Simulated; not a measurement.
# How long does r²SCAN50 take for CH6BNSi?

CH6BNSi has 10 atoms, and is taken here with a charge of −1 and with spin multiplicity 2. A run at the r²SCAN50-D3(BJ)/aug-cc-pVTZ level (326 basis functions) finished in 44 s, on 2 threads of an Arm Neoverse V2. Every run below took under a minute.

Neighbour distances include: Si–C 1.90 Å, B–Si 2.01 Å, C–N 1.27 Å, Si–H 1.49 to 1.50 Å. Single points with forces, computed with an electronic-structure code. Hardware for each run: 2 threads of an Arm Neoverse V2.
- r²SCAN (cc-pVDZ, 90 functions; unrestricted; density fitting): 4.0 s; energy −410.65821 hartree
- r²SCAN50-D3(BJ) (aug-cc-pVTZ, 326 functions; restricted open-shell): 44 s; energy −410.69069 hartree

No cost ratio is given, since the runs differ in settings.

The r²SCAN50-D3(BJ)/aug-cc-pVTZ run was launched with `dft run in.yaml --threads 2 --pin off --events-out ev --progress --plain --max-ram 4352MiB`.

Times are wall-clock times, each measured once on a shared host, where other jobs can slow it. The times of the program are those of a development build of December 2026. Unless noted, its times include a search for a lower state from other starts. The results hold for the settings shown, and need not be converged.
